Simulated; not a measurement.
How long does r²SCAN take for GaAsH3F3?

GaAsH3F3 has 8 atoms, and is taken here as neutral and with spin multiplicity 1. A run at the r²SCAN-D4/def2-SVP level (121 basis functions) needed 2.5 s, on 2 threads of an Arm Neoverse V2. Every run below took under ten seconds.

Neighbour distances: As–F 1.75 to 1.79 Å, Ga–F 1.73 Å, As–H 1.50 Å, Ga–H 1.54 to 1.55 Å. No bond of normal length joins AsHF2 and GaH2F, which come within 2.26 Å. Single points, computed with an electronic-structure code. Hardware for each run: 2 threads of an Arm Neoverse V2.

Method     Basis                     Energy (hartree)  HOMO–LUMO gap (eV)  Wall time  Notes
r²SCAN-D4  def2-SVP (121 functions)  −4461.21770       4.37                2.5 s      no search from other starts
HF         STO-3G (54 functions)     −4406.00619       –                   0.36 s

No cost ratio is given, since the runs differ in settings.

The r²SCAN-D4/def2-SVP run was launched with:
    dft run input.yaml --threads 2 --pin off --max-ram 5220MiB --events-out events.jsonl --progress --plain --runs-dir runs

Times are wall-clock times, each measured once on a host shared with other jobs, which makes it rough. The program was a development build of December 2026, and later builds may differ in speed. Unless noted, its times include a search for a lower state from other starts. Results belong to these settings; their convergence is not shown here.
